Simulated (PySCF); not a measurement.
# How long does B3LYP take for C2H7BN2?

C2H7BN2 (SMILES C[BH-]([NH3+])C#N) has 12 atoms, and is taken here as neutral and with spin multiplicity 1. An NMR calculation at the B3LYP/pcSseg-2 level (278 basis functions) took 32 s in PySCF, on 1 thread of an Arm Neoverse V1. Every run below took under a minute.

Neighbour distances include: C–N 1.16 Å, B–N 1.64 Å, B–C 1.59 to 1.61 Å, N–H 1.02 Å. NMR calculations, computed with PySCF 2.14.0 (with in-house routines). Settings: pcSseg-2 (278 functions); density fitting. Each run used 1 thread of an Arm Neoverse V1.

| Method | Mean C shielding (ppm) | Mean H shielding (ppm) | HOMO–LUMO gap (eV) | Wall time |
| --- | --- | --- | --- | --- |
| LDA | 107.0 | 29.32 | 5.28 | 37 s |
| PBE | 108.0 | 29.72 | 5.23 | 43 s |
| B3LYP | 106.9 | 29.91 | 6.77 | 32 s |
| BHandHLYP | 110.4 | 29.95 | 9.09 | 31 s |
| PBE0 | 111.2 | 29.78 | 7.32 | 32 s |

With matching settings and hardware, PBE0 took about 0.74 times as long as PBE. A ratio under one can come from fewer iterations or a quieter host.

Times are wall-clock times, each measured once on a host shared with other jobs, which makes it rough. The results hold for the settings shown, and need not be converged.
